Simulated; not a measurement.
# The cost of calculations on C5H2BrNS

C5H2BrNS (SMILES C#Cc1scnc1Br) has 10 atoms, and is taken here as neutral and with spin multiplicity 1. A run at the CCSD(T)/def2-SVP level (144 basis functions) finished in 38 s, on 4 threads of an Arm Neoverse V1.

Neighbour distances include: C–Br 1.87 Å, C–S 1.73 to 1.75 Å, C–N 1.30 to 1.35 Å, C–C 1.22 to 1.40 Å. Single points, run with an electronic-structure code. Each run used 4 threads of an Arm Neoverse V1.

| Method | Basis | Energy (hartree) | Correlation energy (hartree) | Wall time | Notes |
| --- | --- | --- | --- | --- | --- |
| MP2 | def2-TZVPP (304 functions) | −3216.32075 | −1.41554 | 11 s | 20 frozen orbitals |
| CCSD(T) | def2-SVP (144 functions) | −3215.40657 | −1.23559 | 38 s | 20 frozen orbitals |

No ratio is drawn from the two times, since the runs differ in settings.

Another geometry was used too. Neighbour distances include: C–Br 1.88 Å, C–S 1.74 Å, C–N 1.28 to 1.34 Å, C–C 1.20 to 1.39 Å. Single point, run with an electronic-structure code. Settings: def2-SVP (144 functions); no search from other starts. r²SCAN-D4 took 2.6 s on 4 threads of an Arm Neoverse V1. Result: energy −3217.96129 hartree.

The CCSD(T)/def2-SVP run was launched with `dft run input.yaml --threads 4 --pin off --max-ram 7830MiB --events-out events.jsonl --progress --plain --runs-dir runs`.

Each time is the wall time of a single run on a shared host, where other jobs can slow it. The program was a development build of December 2026, and later builds may differ in speed. Unless noted, its times include a search for a lower state from other starts. Results belong to these settings; their convergence is not shown here.
